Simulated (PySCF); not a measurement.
# C7H5F3Se at 2 levels of theory: results, times and hardware

C7H5F3Se (SMILES C=C1C=CC([SeH])=C1C(F)(F)F) has 16 atoms, and is taken here as neutral and with spin multiplicity 1. A run at the PBE0/def2-SVP level (197 basis functions) finished in 16 s in PySCF, on 1 thread of an Arm Neoverse V2. Every run below took under a minute.

Neighbour distances include: C–Se 1.87 Å, C–F 1.35 Å, C–C 1.34 to 1.48 Å, Se–H 1.44 Å. Single point, run with PySCF 2.14.0 (with in-house routines). Settings: def2-SVP (197 functions); density fitting; continuum solvent, acetonitrile. PBE0 took 16 s on 1 thread of an Arm Neoverse V2. Result: energy −2969.20377 hartree, HOMO–LUMO gap 4.13 eV, dipole 2.43 D.

The geometry is the same as above. NMR calculation, computed with PySCF 2.14.0 (with in-house routines). Settings: pcSseg-1 (236 functions); density fitting; continuum solvent, acetonitrile. KT2 took 28 s on 1 thread of an Arm Neoverse V2. Result: mean C shielding 55.2 ppm, mean H shielding 25.40 ppm, HOMO–LUMO gap 2.42 eV.

Times are wall-clock times, each measured once on a host shared with other jobs, which makes it rough. Results belong to these settings; their convergence is not shown here.
